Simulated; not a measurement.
# In4P3N at 3 levels of theory: results, times and hardware

The system is a crystal of composition In4P3N. A run at the HSE06 level (8 atoms, 4×4×4 k mesh) took 3.8 min, on 4 threads of an Arm Neoverse V1. Every run below took under five minutes.

Cell: 8 atoms, space group I-42m, edges of 6.922 Å, angles of 131.5°, 131.5° and 71.1°, 22.79 Å³ per atom. Single points with forces, stress and bands on a path, run with an electronic-structure code. Settings: no spin polarisation. Hardware for each run: 4 threads of an Arm Neoverse V1.
- PBE (plane waves to 420 eV with PAW; 6×6×6 mesh): 19 s; gap 0.03 eV, pressure 2.0 GPa, largest force 0.050 eV/Å
- r²SCAN (plane waves to 500 eV with PAW; 6×6×6 mesh; also fields on a grid): 25 s; gap 0.31 eV, pressure 0.0 GPa, largest force 0.003 eV/Å
- HSE06 (plane waves to 420 eV with PAW; 4×4×4 mesh; also fields on a grid): 3.8 min; gap 0.68 eV, pressure −0.5 GPa, largest force 0.024 eV/Å

No ratio to PBE is drawn for r²SCAN or HSE06, since the runs differ in settings.

Starting cell: 8 atoms, space group I-42m, edges of 6.984 Å, angles of 131.5°, 131.5° and 71.1°, 23.42 Å³ per atom. Relaxation of cell and atoms, computed with an electronic-structure code. Further output: fields on a grid. Settings: plane waves to 500 eV with PAW; a 6×6×6 k mesh; no spin polarisation. r²SCAN took 61 s on 4 threads of an Arm Neoverse V1. Result: relaxed volume 22.79 Å³/atom, gap 0.31 eV.

The HSE06 run was launched with `dft run input.yaml --threads 4 --pin off --max-ram 6451MiB --backend cpu --events-out ev --progress --plain --runs-dir out`.

Each time is the wall time of a single run on a host shared with other jobs, which makes it rough. The program was a development build of December 2026, and later builds may differ in speed. Gaps are read on the k mesh, which can miss the band edges. Results belong to these settings; their convergence is not shown here.
